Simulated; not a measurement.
# MgTl: results and run times by method

The system is a crystal of composition MgTl. A relaxation of cell and atoms at the r²SCAN level (4 atoms, 10×10×10 k mesh) finished in 58 s, on 1 thread of an Intel Xeon Platinum 8259CL (Cascade Lake). Every run below took under a minute.

Starting cell: 4 atoms, space group Fd-3m, edges of 5.002 Å, angles of 60°, 22.13 Å³ per atom. Relaxation of cell and atoms, computed with an electronic-structure code. Settings: plane waves to 500 eV with PAW; a 10×10×10 k mesh; no spin polarisation. r²SCAN took 58 s on 1 thread of an Intel Xeon Platinum 8259CL (Cascade Lake). Result: relaxed volume 25.84 Å³/atom, no gap.

Starting cell: 4 atoms, space group Fd-3m, edges of 4.991 Å, angles of 60°, 21.98 Å³ per atom. Relaxation of cell and atoms, computed with an electronic-structure code. Settings: plane waves to 420 eV with PAW; a 10×10×10 k mesh; no spin polarisation. PBEsol took 22 s on 1 thread of an Arm Neoverse V2. Result: relaxed volume 25.28 Å³/atom, no gap.

The r²SCAN run was launched with `dft run input.yaml --threads 1 --pin off --max-ram 2560MiB --backend cpu --events-out ev --progress --plain --runs-dir out`.

Each time is the wall time of a single run on a host shared with other jobs, which makes it rough. The program was a development build of December 2026, and later builds may differ in speed. Results belong to these settings; their convergence is not shown here.
